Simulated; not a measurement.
Timings for NiNH13O5: PBE, RPA@PBE and more

NiNH13O5 has 20 atoms, and is taken here with a charge of +2 and with spin multiplicity 1. A run at the RPA@PBE/def2-TZVP level (309 basis functions) took 11 s, on one NVIDIA H100 GPU and 2 threads of an AMD EPYC 7R13 (Zen 3), building on an earlier run.

Neighbour distances: Ni–O 1.86 to 1.92 Å, Ni–N 1.89 Å, O–H 0.97 to 1.02 Å, N–H 1.03 Å. No bond of normal length joins NiNH9O3, H2O and H2O, which come within 1.56 Å. Single points, computed with an electronic-structure code. Settings: no search from other starts. Each one ran with one NVIDIA H100 GPU and 2 threads of an AMD EPYC 7R13 (Zen 3).

Method     Basis                      Energy (hartree)  Correlation energy (hartree)  HOMO–LUMO gap (eV)  Wall time  Notes
PBE-D4     def2-TZVP (309 functions)  −1946.07054       –                             1.24                2.3 s      started from an earlier run
B97M-V     def2-TZVP (309 functions)  −1946.31410       –                             2.04                3.2 s      started from an earlier run
r²SCAN-D4  def2-TZVP (309 functions)  −1946.54291       –                             1.72                2.3 s      started from an earlier run
HF         STO-3G (61 functions)      −1920.14076       –                             8.67                1.2 s
HSE06-D4   def2-TZVP (309 functions)  −1946.03735       –                             4.74                2.6 s      started from an earlier run
PBE0-D4    def2-TZVP (309 functions)  −1946.06295       –                             5.56                3.6 s      started from an earlier run
B2PLYP     def2-TZVP (309 functions)  −1946.23644       –                             –                   2.9 s      11 frozen orbitals; started from an earlier run
MP2        def2-TZVP (309 functions)  −1944.99912       −2.08004                      –                   3.1 s      11 frozen orbitals; started from an earlier run
RPA@PBE    def2-TZVP (309 functions)  −1945.89303       −3.16174                      –                   11 s       11 frozen orbitals; started from an earlier run

No ratio to PBE-D4/def2-TZVP is drawn for the higher levels, because of a start from an earlier run.

The RPA@PBE/def2-TZVP run was launched with:
    dft run in.yaml --threads 2 --pin off --events-out ev --progress --plain --max-ram 22528MiB --backend cuda --devices 0, --max-vram 18GiB

Each time is the wall time of a single run on a host shared with other jobs, which makes it rough. Other jobs may have used the GPU too. The times of the program are those of a development build of December 2026. The results hold for the settings shown, and need not be converged.
